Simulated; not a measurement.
# SiBrCl2 at 2 levels of theory: results, times and hardware

SiBrCl2 has 4 atoms, and is taken here with a charge of −1 and with spin multiplicity 1. A run at the PBE-QIDH/cc-pVTZ level (145 basis functions) finished in 6.0 s, on 4 threads of an Arm Neoverse V2.

Neighbour distances: Si–Br 2.21 Å, Si–Cl 2.04 Å. Single points with forces, computed with an electronic-structure code. Settings: no search from other starts. Each one ran with 4 threads of an Arm Neoverse V2.

| Method | Basis | Energy (hartree) | Wall time | Notes |
| --- | --- | --- | --- | --- |
| CAM-B3LYP-D3(BJ)-ATM | def2-TZVPD (192 functions) | −3784.43026 | 3.3 s |  |
| PBE-QIDH | cc-pVTZ (145 functions) | −3783.02364 | 6.0 s | 24 frozen orbitals |

No ratio is drawn from the two times, since the runs differ in settings.

The PBE-QIDH/cc-pVTZ run was launched with `dft run in.yaml --threads 4 --pin off --events-out ev --progress --plain --max-ram 10444MiB`.

Times are wall-clock times, each measured once on a host shared with other jobs, which makes it rough. The program was a development build of December 2026, and later builds may differ in speed. Results belong to these settings; their convergence is not shown here.
